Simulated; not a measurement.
# What PBEsol and HSE06 cost for GaC62

The system is a supercell of composition GaC62 with a charge of +1 per cell. A run at the HSE06 level (63 atoms, 1×1×1 shifted k mesh) took 12 s, on one NVIDIA H100 GPU and 4 threads of an AMD EPYC 7R13 (Zen 3). Every run below took under a minute.

Cell: 63 atoms, edges of 7.108 Å, angles of 90°, 5.70 Å³ per atom. Single point with forces, populations and analysis of states, computed with an electronic-structure code. Settings: plane waves to 420 eV with PAW; a 1×1×1 shifted k mesh; no spin polarisation; symmetry off. HSE06 took 12 s on one NVIDIA H100 GPU and 4 threads of an AMD EPYC 7R13 (Zen 3). Result: largest force 0.165 eV/Å.

At one k point in this cell, the results of HSE06 may be off.

Starting cell: 63 atoms, edges of 7.108 Å, angles of 90°, 5.70 Å³ per atom. Its atoms' positions may differ from those above. Relaxation of the atoms, run with an electronic-structure code. Further output: populations and fields on a grid. Settings: plane waves to 420 eV with PAW; a 1×1×1 shifted k mesh; no spin polarisation; symmetry off. PBEsol took 7.6 s on one NVIDIA H100 GPU and 4 threads of an AMD EPYC 7R13 (Zen 3). Result: gap 1.24 eV.

The HSE06 run was launched with `dft run in.yaml --threads 4 --pin off --max-ram 42750MiB --runs-dir r --events-out ev --progress --plain --backend cuda --devices 0, --max-vram 37GiB`.

Times are wall-clock times, each measured once on a host shared with other jobs, which makes it rough. Other jobs may have used the GPU too. The times of the program are those of a development build of December 2026. Gaps lie between the cell's highest filled and lowest empty level on the k mesh. The 1×1×1 mesh is coarse, and a denser one would cost more. Results belong to these settings; their convergence is not shown here.
